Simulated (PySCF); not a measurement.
# How long does PBE0 take for C6H10FN?

C6H10FN (SMILES CC=CCN=CCF) has 18 atoms, and is taken here as neutral and with spin multiplicity 1. A run at the PBE0/def2-SVP level (162 basis functions) finished in 5.0 s in PySCF, on 1 thread of an AMD EPYC 9R45 (Zen 5). Every run below took under a minute.

Neighbour distances: C–F 1.37 Å, C–N 1.25 to 1.44 Å, C–C 1.32 to 1.50 Å, C–H 1.08 to 1.10 Å. Single point, run with PySCF 2.14.0 (with in-house routines). Settings: def2-SVP (162 functions); density fitting; continuum solvent, acetonitrile. PBE0 took 5.0 s on 1 thread of an AMD EPYC 9R45 (Zen 5). Result: energy −388.46734 hartree, HOMO–LUMO gap 6.79 eV, dipole 2.96 D.

The geometry is the same as above. NMR calculation with field gradients and fields on a grid, computed with PySCF 2.14.0 (with in-house routines). Settings: pcSseg-1 (186 functions); density fitting; continuum solvent, acetonitrile. KT3 took 15 s on 1 thread of an AMD EPYC 9R45 (Zen 5). Result: mean C shielding 90.4 ppm, mean H shielding 27.21 ppm, HOMO–LUMO gap 4.58 eV.

Each time is the wall time of a single run on a shared host, where other jobs can slow it. Results belong to these settings; their convergence is not shown here.
